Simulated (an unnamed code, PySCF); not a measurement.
# C2H3FO2: results and run times by method

C2H3FO2 (SMILES O=COCF) has 8 atoms, and is taken here as neutral and with spin multiplicity 1. A run at the CCSD(T)/def2-TZVPP level (197 basis functions) finished in 2.3 min in the unnamed code, on 2 threads of an Arm Neoverse V1.

Neighbour distances: C–F 1.35 Å, C–O 1.20 to 1.41 Å, C–H 1.09 to 1.10 Å. Single points, computed with the unnamed code. Hardware for each run: 2 threads of an Arm Neoverse V1.

| Method | Basis | Energy (hartree) | Correlation energy (hartree) | HOMO–LUMO gap (eV) | Dipole (D) | Wall time | Notes |
| --- | --- | --- | --- | --- | --- | --- | --- |
| BLYP-D4 | def2-TZVPP (197 functions) | −328.39755 | – | 5.49 | – | 2.2 s |  |
| revPBE-D4 | def2-TZVPP (197 functions) | −328.35745 | – | 5.51 | – | 2.3 s |  |
| B97M-V | def2-TZVPP (197 functions) | −328.36059 | – | 6.34 | – | 11 s |  |
| r²SCAN-D4 | def2-TZVPP (197 functions) | −328.28586 | – | 6.09 | 0.44 | 5.5 s | also forces |
| HSE06-D4 | def2-TZVPP (197 functions) | −328.08502 | – | 7.56 | – | 3.5 s |  |
| LC-ωPBE | def2-TZVPP (197 functions) | −328.24872 | – | 13.71 | – | 2.8 s |  |
| PBE0-D4 | def2-TZVPP (197 functions) | −328.09997 | – | 8.36 | – | 3.2 s |  |
| B2PLYP | def2-TZVPP (197 functions) | −328.22865 | – | – | – | 5.5 s | 5 frozen orbitals |
| MP2 | def2-QZVPP (375 functions) | −327.91492 | −1.11391 | – | – | 22 s | 5 frozen orbitals |
| RPA@PBE | def2-TZVPP (197 functions) | −328.30880 | −1.58677 | – | – | 6.0 s | 5 frozen orbitals |
| CCSD(T) | def2-TZVPP (197 functions) | −327.87078 | −1.08447 | – | – | 2.3 min | 5 frozen orbitals |

On like hardware and at like settings, B2PLYP/def2-TZVPP took about 2.5 times as long as BLYP-D4/def2-TZVPP, RPA@PBE/def2-TZVPP about 2.7 times and CCSD(T)/def2-TZVPP about 62 times. No ratio to BLYP-D4/def2-TZVPP is drawn for r²SCAN-D4/def2-TZVPP or MP2/def2-QZVPP, since the runs differ in settings.

Neighbour distances: C–F 1.35 Å, C–O 1.20 to 1.41 Å, C–H 1.09 to 1.10 Å. Single points, computed with PySCF 2.14.0. Each one ran with 1 thread of an Intel Xeon at 2.5 GHz (Skylake/Cascade Lake).

| Method | Basis | Energy (hartree) | Correlation energy (hartree) | HOMO–LUMO gap (eV) | Dipole (D) | Notes |
| --- | --- | --- | --- | --- | --- | --- |
| HF | def2-SVP (85 functions) | −326.38733 | – | 17.44 | 0.62 | also forces |
| PBE0 | def2-SVP (85 functions) | −327.70699 | – | 8.45 | 0.32 | also forces |
| MP2 | 6-31+G* (96 functions) | −327.42793 | −0.77673 | – | – | 5 frozen orbitals; also forces |
| CCSD | def2-SVPD (133 functions) | −327.27805 | −0.86867 | – | – | 5 frozen orbitals |

Neighbour distances at the start: C–F 1.36 Å, C–O 1.19 to 1.40 Å, C–H 1.10 Å. Geometry optimisation, run with the unnamed code. Settings: def2-TZVP (173 functions). PBE0-D4 took 47 s on one NVIDIA H100 GPU and 2 threads of an AMD EPYC 7R13 (Zen 3). Result: energy −328.10091 hartree, dipole 2.24 D.

The CCSD(T)/def2-TZVPP run was launched with `dft run in.yaml --threads 2 --pin off --events-out ev --progress --plain --max-ram 4352MiB`.

Each time is the wall time of a single run on a host shared with other jobs, which makes it rough. Other jobs may have used the GPU too. The unnamed code was a development build of December 2026, and later builds may differ in speed. Unless noted, its times include a search for a lower state from other starts. The results hold for the settings shown, and need not be converged.
